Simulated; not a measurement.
# CH8OSiSn: results and run times by method

CH8OSiSn has 12 atoms, and is taken here as neutral and with spin multiplicity 1. A run at the r²SCAN-D4/def2-SVP level (112 basis functions) took 1.1 s, on 2 threads of an Intel Xeon Gold 6455B (Sapphire Rapids). Every run below took under ten seconds.

Neighbour distances include: Si–O 1.65 Å, C–O 1.40 Å, Sn–H 1.80 to 1.81 Å, Si–H 1.45 to 1.47 Å. No bond of normal length joins CH6OSi and SnH2, which come within 2.58 Å. Single points, run with an electronic-structure code. Hardware for each run: 2 threads of an Intel Xeon Gold 6455B (Sapphire Rapids).

| Method | Basis | Energy (hartree) | HOMO–LUMO gap (eV) | Wall time | Notes |
| --- | --- | --- | --- | --- | --- |
| r²SCAN-D4 | def2-SVP (112 functions) | −621.71289 | 3.16 | 1.1 s | no search from other starts; core potential |
| HF | STO-3G (54 functions) | −6364.75018 | – | 0.36 s |  |

No cost ratio is given, since the runs differ in settings.

The r²SCAN-D4/def2-SVP run was launched with `dft run input.yaml --threads 2 --pin off --max-ram 4350MiB --events-out events.jsonl --progress --plain --runs-dir runs`.

Each time is the wall time of a single run on a host shared with other jobs, which makes it rough. The times of the program are those of a development build of December 2026. Unless noted, its times include a search for a lower state from other starts. The results hold for the settings shown, and need not be converged.
